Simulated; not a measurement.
# The cost of calculations on ZnB2NH3

ZnB2NH3 has 7 atoms, and is taken here as neutral and with spin multiplicity 1. A run at the r²SCAN-D4/def2-SVP level (88 basis functions) took 2.4 s, on 2 threads of an Intel Xeon at 2.5 GHz (Skylake/Cascade Lake). Every run below took under ten seconds.

Neighbour distances: Zn–B 2.16 Å, B–N 1.25 to 1.42 Å, B–H 1.14 to 1.19 Å. Single points, computed with an electronic-structure code. Each one ran with 2 threads of an Intel Xeon at 2.5 GHz (Skylake/Cascade Lake).

| Method | Basis | Energy (hartree) | HOMO–LUMO gap (eV) | Wall time | Notes |
| --- | --- | --- | --- | --- | --- |
| r²SCAN-D4 | def2-SVP (88 functions) | −1885.23187 | 3.17 | 2.4 s | no search from other starts |
| HF | STO-3G (36 functions) | −1861.48262 | – | 2.8 s |  |

No ratio is drawn from the two times, since the runs differ in settings.

The r²SCAN-D4/def2-SVP run was launched with `dft run input.yaml --threads 2 --pin off --max-ram 4350MiB --events-out events.jsonl --progress --plain --runs-dir runs`.

Each time is the wall time of a single run on a host shared with other jobs, which makes it rough. The times of the program are those of a development build of December 2026. Unless noted, its times include a search for a lower state from other starts. The results hold for the settings shown, and need not be converged.
